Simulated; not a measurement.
The cost of calculations on C3H6GeS

C3H6GeS has 11 atoms, and is taken here with a charge of −1 and with spin multiplicity 2. A run at the PBE0-D3(BJ)-ATM/cc-pVDZ level (117 basis functions) finished in 6.0 s, on 4 threads of an Intel Xeon Platinum 8488C (Sapphire Rapids).

Neighbour distances include: Ge–C 1.93 Å, C–S 1.73 to 1.83 Å, C–C 1.32 to 1.45 Å, Ge–H 1.54 Å. Single points, run with an electronic-structure code. Settings: unrestricted. Hardware for each run: 4 threads of an Intel Xeon Platinum 8488C (Sapphire Rapids).

Method           Basis                    Energy (hartree)  Wall time  Notes
PBE0-D3(BJ)-ATM  cc-pVDZ (117 functions)  −2592.44254       6.0 s      also forces
revPBE0-D4       6-31G (79 functions)     −2592.31481       9.0 s

No ratio is drawn from the two times, since the runs differ in settings.

The PBE0-D3(BJ)-ATM/cc-pVDZ run was launched with:
    dft run in.yaml --threads 4 --pin off --events-out ev --progress --plain --max-ram 10444MiB

Times are wall-clock times, each measured once on a shared host, where other jobs can slow it. The program was a development build of December 2026, and later builds may differ in speed. Unless noted, its times include a search for a lower state from other starts. The results hold for the settings shown, and need not be converged.
